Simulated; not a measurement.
# The cost of calculations on AlSiH4OBr

AlSiH4OBr has 8 atoms, and is taken here with a charge of +1 and with spin multiplicity 2. A run at the PBE0/def2-TZVPD level (219 basis functions) finished in 2.3 min, on 2 threads of an Arm Neoverse V1. Every run below took under five minutes.

Neighbour distances include: Al–Br 2.25 Å, Si–O 1.65 Å, Al–O 1.69 Å, Si–H 1.49 Å. Single point, run with an electronic-structure code. Settings: def2-TZVPD (219 functions); unrestricted. PBE0 took 2.3 min on 2 threads of an Arm Neoverse V1. Result: energy −3182.90987 hartree.

Another geometry was used too. Neighbour distances include: Al–Br 2.24 Å, Si–O 1.56 Å, Al–O 1.69 Å, Si–H 1.49 to 1.50 Å. The geometry need not be a minimum. Single point with forces, computed with an electronic-structure code. Settings: x2c-TZVPPall (219 functions); unrestricted. LC-ωPBE took 27 s on 4 threads of an Arm Neoverse V2. Result: energy −3216.19515 hartree.

The PBE0/def2-TZVPD run was launched with `dft run input.yaml --threads 2 --pin off --max-ram 4350MiB --events-out events.jsonl --progress --plain --runs-dir runs`.

Each time is the wall time of a single run on a shared host, where other jobs can slow it. The program was a development build of December 2026, and later builds may differ in speed. Unless noted, its times include a search for a lower state from other starts. Results belong to these settings; their convergence is not shown here.
